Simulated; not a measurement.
# The cost of calculations on GaAlH4Cl

GaAlH4Cl (SMILES [Cl][AlH2-][GaH2]) has 7 atoms, and is taken here with a charge of −1 and with spin multiplicity 1. A run at the CCSD(T)/def2-SVPD level (121 basis functions) finished in 9.9 s, on 2 threads of an Arm Neoverse V2. Every run below took under a minute.

Neighbour distances: Ga–Al 2.56 Å, Al–Cl 2.28 Å, Ga–H 1.63 Å, Al–H 1.62 Å. Single points, computed with an electronic-structure code. Each run used 2 threads of an Arm Neoverse V2.

| Method | Basis | Energy (hartree) | Correlation energy (hartree) | HOMO–LUMO gap (eV) | Wall time | Notes |
| --- | --- | --- | --- | --- | --- | --- |
| PBE0 | def2-TZVPD (179 functions) | −2629.49673 | – | 4.13 | 4.8 s | also forces |
| MP2 | def2-TZVPPD (221 functions) | −2627.64414 | −0.53096 | – | 3.9 s | 19 frozen orbitals |
| CCSD(T) | def2-SVPD (121 functions) | −2627.13823 | −0.50576 | – | 9.9 s | 19 frozen orbitals |

No ratio to PBE0/def2-TZVPD is drawn for MP2/def2-TZVPPD or CCSD(T)/def2-SVPD, since the runs differ in settings.

The CCSD(T)/def2-SVPD run was launched with `dft run input.yaml --threads 2 --pin off --max-ram 4350MiB --events-out events.jsonl --progress --plain --runs-dir runs`.

Times are wall-clock times, each measured once on a shared host, where other jobs can slow it. The program was a development build of December 2026, and later builds may differ in speed. Unless noted, its times include a search for a lower state from other starts. The results hold for the settings shown, and need not be converged.
